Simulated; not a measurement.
# How long does CCSD(T) take for B2Cl6?

B2Cl6 (SMILES Cl[Cl+][B-](Cl)(Cl)[B-](Cl)=[Cl+]) has 8 atoms, and is taken here as neutral and with spin multiplicity 1. A run at the CCSD(T)/def2-SVP level (136 basis functions) took 38 s, on 2 threads of an Arm Neoverse V1. Every run below took under a minute.

Neighbour distances: Cl–Cl 2.22 Å, B–Cl 1.73 to 1.92 Å, B–B 1.85 Å. Single points, computed with an electronic-structure code. Hardware for each run: 2 threads of an Arm Neoverse V1.
- MP2 (def2-TZVPP, 314 functions; 32 frozen orbitals): 31 s; energy −2807.87454 hartree, correlation energy −1.37518 hartree
- CCSD(T) (def2-SVP, 136 functions; 32 frozen orbitals): 38 s; energy −2806.61489 hartree, correlation energy −1.10985 hartree

No cost ratio is given, since the runs differ in settings.

The CCSD(T)/def2-SVP run was launched with `dft run input.yaml --threads 2 --pin off --max-ram 6090MiB --events-out events.jsonl --progress --plain --runs-dir runs`.

Each time is the wall time of a single run on a shared host, where other jobs can slow it. The times of the program are those of a development build of December 2026. Unless noted, its times include a search for a lower state from other starts. Results belong to these settings; their convergence is not shown here.
